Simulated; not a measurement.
# Timings for CH4InN: PBE, CCSD(T) and more

CH4InN has 7 atoms, and is taken here with a charge of +1 and with spin multiplicity 2. A run at the CCSD(T)/def2-TZVPP level (168 basis functions) needed 3.2 min, on 2 threads of an Arm Neoverse V1.

Neighbour distances include: In–N 2.59 Å, C–N 1.26 Å, In–H 1.86 Å, N–H 1.02 Å. Single points, computed with an electronic-structure code. Settings: unrestricted; core potential. Each run used 2 threads of an Arm Neoverse V1.

| Method | Basis | Energy (hartree) | Correlation energy (hartree) | Wall time | Notes |
| --- | --- | --- | --- | --- | --- |
| PBE-D4 | def2-TZVPP (168 functions) | −285.02617 | – | 2.9 s |  |
| r²SCAN-D4 | def2-TZVPP (168 functions) | −285.15445 | – | 7.5 s |  |
| B3LYP-D4 | def2-TZVPP (168 functions) | −285.22306 | – | 5.0 s |  |
| PBE0-D4 | def2-TZVPP (168 functions) | −285.02790 | – | 4.5 s |  |
| ωB97M-V | def2-TZVPP (168 functions) | −285.03893 | – | 15 s |  |
| B2PLYP | def2-TZVPP (168 functions) | −284.84754 | – | 10 s | 6 frozen orbitals |
| MP2 | def2-QZVPP (316 functions) | −284.46797 | −0.82187 | 56 s | 6 frozen orbitals |
| CCSD(T) | def2-TZVPP (168 functions) | −284.29605 | −0.65539 | 3.2 min | 6 frozen orbitals |

No ratio to PBE-D4/def2-TZVPP is drawn for the higher levels, because of different settings or searches for a lower state.

The CCSD(T)/def2-TZVPP run was launched with `dft run in.yaml --threads 2 --pin off --events-out ev --progress --plain --max-ram 4352MiB`.

Times are wall-clock times, each measured once on a host shared with other jobs, which makes it rough. The times of the program are those of a development build of December 2026. Unless noted, its times include a search for a lower state from other starts. The results hold for the settings shown, and need not be converged.
